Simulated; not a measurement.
# The cost of calculations on TaAl47N48

The system is a supercell of composition TaAl47N48 with a charge of +2 per cell. A run at the HSE06 level (96 atoms, 1×1×1 shifted k mesh) needed 15 s, on one NVIDIA GB200 GPU and 8 threads of an Arm Neoverse V2. Every run below took under a minute.

Cell: 96 atoms, edges of 9.341, 10.787 and 9.967 Å, angles of 90°, 10.46 Å³ per atom. Single point with forces, populations and analysis of states, run with an electronic-structure code. Settings: plane waves to 420 eV with PAW; a 1×1×1 shifted k mesh; no spin polarisation; symmetry off. HSE06 took 15 s on one NVIDIA GB200 GPU and 8 threads of an Arm Neoverse V2. Result: gap 4.82 eV, largest force 0.102 eV/Å.

Starting cell: 96 atoms, edges of 9.341, 10.787 and 9.967 Å, angles of 90°, 10.46 Å³ per atom. Its atoms' positions may differ from those above. Relaxation of the atoms, computed with an electronic-structure code. Further output: populations. Settings: plane waves to 420 eV with PAW; a 1×1×1 shifted k mesh; no spin polarisation; symmetry off. PBEsol took 3.7 s on one NVIDIA GB200 GPU and 8 threads of an Arm Neoverse V2. Result: gap 3.47 eV.

The HSE06 run was launched with `dft run in.yaml --threads 8 --pin off --max-ram 118750MiB --runs-dir r --events-out ev --progress --plain --backend cuda --devices 0, --max-vram 170GiB`.

Each time is the wall time of a single run on a host shared with other jobs, which makes it rough. Other jobs may have used the GPU too. The program was a development build of December 2026, and later builds may differ in speed. Gaps lie between the cell's highest filled and lowest empty level on the k mesh. The results hold for the settings shown, and need not be converged.
